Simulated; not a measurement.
# CHCl2Si at 3 levels of theory: results, times and hardware

CHCl2Si has 5 atoms, and is taken here with a charge of +1 and with spin multiplicity 1. A run at the CCSD(T)/def2-TZVP level (148 basis functions) needed 29 s, on 1 thread of an Intel Xeon Platinum 8259CL (Cascade Lake). Every run below took under a minute.

Neighbour distances: Si–Cl 2.18 Å, C–Cl 1.67 Å, Si–C 1.95 Å, C–H 1.11 Å. Single points, computed with an electronic-structure code. Each run used 1 thread of an Intel Xeon Platinum 8259CL (Cascade Lake).

| Method | Basis | Energy (hartree) | Correlation energy (hartree) | HOMO–LUMO gap (eV) | Wall time | Notes |
| --- | --- | --- | --- | --- | --- | --- |
| PBE0 | def2-TZVPD (181 functions) | −1247.83123 | – | 4.60 | 11 s | also forces |
| CCSD(T) | def2-TZVP (148 functions) | −1246.78176 | −0.68702 | – | 29 s | 16 frozen orbitals |

No cost ratio is given, since the runs differ in settings.

Another geometry was used too. Neighbour distances: Si–Cl 1.91 Å, C–Cl 1.75 Å, Si–C 1.77 Å, C–H 1.09 Å. Single point, computed with an electronic-structure code. Settings: def2-SVP (73 functions); no search from other starts. r²SCAN-D4 took 2.6 s on 1 thread of an Intel Xeon Platinum 8259CL (Cascade Lake). Result: energy −1247.69403 hartree, HOMO–LUMO gap 1.56 eV.

The CCSD(T)/def2-TZVP run was launched with `dft run input.yaml --threads 1 --pin off --max-ram 2610MiB --events-out events.jsonl --progress --plain --runs-dir runs`.

Times are wall-clock times, each measured once on a shared host, where other jobs can slow it. The times of the program are those of a development build of December 2026. Unless noted, its times include a search for a lower state from other starts. Results belong to these settings; their convergence is not shown here.
